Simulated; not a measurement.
# The cost of calculations on C3H6ClNSi

C3H6ClNSi (SMILES C[Si]1(Cl)CC1=N) has 12 atoms, and is taken here as neutral and with spin multiplicity 1. A run at the CCSD(T)/def2-TZVPP level (292 basis functions) needed 6.2 min, on 4 threads of an Arm Neoverse V1. Every run below took under ten minutes.

Neighbour distances include: Si–Cl 2.05 Å, Si–C 1.84 to 1.86 Å, C–N 1.26 Å, C–C 1.52 Å. Single points, computed with an electronic-structure code. Each one ran with 4 threads of an Arm Neoverse V1.

| Method | Basis | Energy (hartree) | Correlation energy (hartree) | HOMO–LUMO gap (eV) | Dipole (D) | Wall time | Notes |
| --- | --- | --- | --- | --- | --- | --- | --- |
| PBE-D4 | def2-TZVPP (292 functions) | −921.91703 | – | 3.04 | 2.45 | 3.7 s | also forces |
| r²SCAN-D4 | def2-TZVPP (292 functions) | −922.31005 | – | 3.43 | 2.55 | 7.0 s | also forces |
| PBE0-D4 | def2-TZVPP (292 functions) | −921.99362 | – | 5.31 | – | 4.8 s |  |
| ωB97M-V | def2-TZVPP (292 functions) | −922.34694 | – | 9.69 | 2.72 | 17 s | also forces |
| ωB97X-V | def2-TZVPP (292 functions) | −922.29672 | – | 9.92 | – | 12 s |  |
| B2PLYP | def2-TZVPP (292 functions) | −922.06028 | – | – | – | 9.0 s | 14 frozen orbitals |
| MP2 | def2-QZVPP (548 functions) | −921.16346 | −1.07615 | – | – | 46 s | 14 frozen orbitals |
| CCSD(T) | def2-TZVPP (292 functions) | −921.15940 | −1.10142 | – | – | 6.2 min | 14 frozen orbitals |

On like hardware and at like settings, r²SCAN-D4/def2-TZVPP took about 1.9 times as long as PBE-D4/def2-TZVPP, and ωB97M-V/def2-TZVPP about 4.6 times. No ratio to PBE-D4/def2-TZVPP is drawn for the other higher levels, since the runs differ in settings.

The CCSD(T)/def2-TZVPP run was launched with `dft run in.yaml --threads 4 --pin off --events-out ev --progress --plain --max-ram 10444MiB`.

Times are wall-clock times, each measured once on a shared host, where other jobs can slow it. The program was a development build of December 2026, and later builds may differ in speed. Unless noted, its times include a search for a lower state from other starts. The results hold for the settings shown, and need not be converged.
